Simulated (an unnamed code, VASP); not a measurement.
# Timings for BaFe2Se2O: PBE and r²SCAN

The system is a crystal of composition BaFe2Se2O. A run at the r²SCAN level (12 atoms, 6×4×4 k mesh) took 45 min in VASP, with 1 MPI rank on an Intel Xeon.

Starting cell: 12 atoms, space group Pmmn, edges of 4.133, 9.852 and 6.719 Å, angles of 90°, 22.80 Å³ per atom. Relaxation of the atoms, computed with the unnamed code. Further output: populations and field gradients. Settings: plane waves to 420 eV with PAW; a 6×4×4 k mesh; spin-polarised; PBE. Result: no gap.

Another cell: 12 atoms, space group Pmmn, edges of 4.005, 9.710 and 6.901 Å, angles of 90°, 22.36 Å³ per atom. Single point with forces and stress, run with VASP 6.6.1. Settings: plane waves to 660 eV with PAW (Ba_sv, Fe, O, Se); a 6×4×4 k mesh; no spin polarisation. r²SCAN took 45 min with 1 MPI rank on an Intel Xeon. Result: no gap, pressure −9.4 GPa, largest force 2.141 eV/Å.

The forces show that the atoms are well away from equilibrium. The time of r²SCAN includes a first step with PBE, which took 16 min.

Each step of the r²SCAN run was launched with `mpirun -np 1 vasp_std > vasp.out`.

Times are wall-clock times, each measured once on a host shared with other jobs, which makes it rough. The unnamed code was a development build of December 2026. Results belong to these settings; their convergence is not shown here.
